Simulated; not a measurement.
# Timings for C4H8OS: r²SCAN, CCSD(T) and more

C4H8OS (SMILES CC(=S)C(C)O) has 14 atoms, and is taken here as neutral and with spin multiplicity 1. A run at the CCSD(T)/def2-SVP level (128 basis functions) took 24 s, on 2 threads of an Intel Xeon at 2.7 GHz.

Neighbour distances include: C–S 1.64 Å, C–O 1.39 Å, C–C 1.50 to 1.54 Å, O–H 0.98 Å. Single points, computed with an electronic-structure code. Each one ran with 2 threads of an Intel Xeon at 2.7 GHz.

| Method | Basis | Energy (hartree) | Correlation energy (hartree) | Wall time | Notes |
| --- | --- | --- | --- | --- | --- |
| MP2 | def2-TZVPP (309 functions) | −629.70069 | −1.09691 | 18 s | 10 frozen orbitals |
| CCSD(T) | def2-SVP (128 functions) | −629.17209 | −0.97074 | 24 s | 10 frozen orbitals |

No ratio is drawn from the two times, since the runs differ in settings.

Another geometry was used too. Neighbour distances include: C–S 1.62 Å, C–O 1.41 Å, C–C 1.49 to 1.53 Å, O–H 0.96 Å. Single point, computed with an electronic-structure code. Settings: def2-SVP (128 functions); no search from other starts. r²SCAN-D4 took 2.3 s on 2 threads of an Intel Xeon at 2.7 GHz. Result: energy −630.17689 hartree.

The CCSD(T)/def2-SVP run was launched with `dft run input.yaml --threads 2 --pin off --max-ram 4350MiB --events-out events.jsonl --progress --plain --runs-dir runs`.

Times are wall-clock times, each measured once on a shared host, where other jobs can slow it. The times of the program are those of a development build of December 2026. Unless noted, its times include a search for a lower state from other starts. The results hold for the settings shown, and need not be converged.
